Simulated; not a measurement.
Timings for Ge2SiH4: HF and r²SCAN

Ge2SiH4 (SMILES [GeH][SiH]=[GeH2]) has 7 atoms, and is taken here as neutral and with spin multiplicity 1. A run at the r²SCAN-D4/def2-SVP level (102 basis functions) finished in 1.0 s, on 2 threads of an Intel Xeon 6975P-C (Granite Rapids). Every run below took under ten seconds.

Neighbour distances: Ge–Si 2.40 to 2.42 Å, Ge–H 1.60 to 1.63 Å, Si–H 1.50 Å. Single points, run with an electronic-structure code. Each one ran with 2 threads of an Intel Xeon 6975P-C (Granite Rapids).

Method     Basis                     Energy (hartree)  HOMO–LUMO gap (eV)  Wall time  Notes
r²SCAN-D4  def2-SVP (102 functions)  −4445.13273       0.92                1.0 s      no search from other starts
HF         STO-3G (49 functions)     −4391.25054       –                   0.22 s

No ratio is drawn from the two times, since the runs differ in settings.

The r²SCAN-D4/def2-SVP run was launched with:
    dft run input.yaml --threads 2 --pin off --max-ram 4350MiB --events-out events.jsonl --progress --plain --runs-dir runs

Each time is the wall time of a single run on a shared host, where other jobs can slow it. The program was a development build of December 2026, and later builds may differ in speed. Unless noted, its times include a search for a lower state from other starts. Results belong to these settings; their convergence is not shown here.
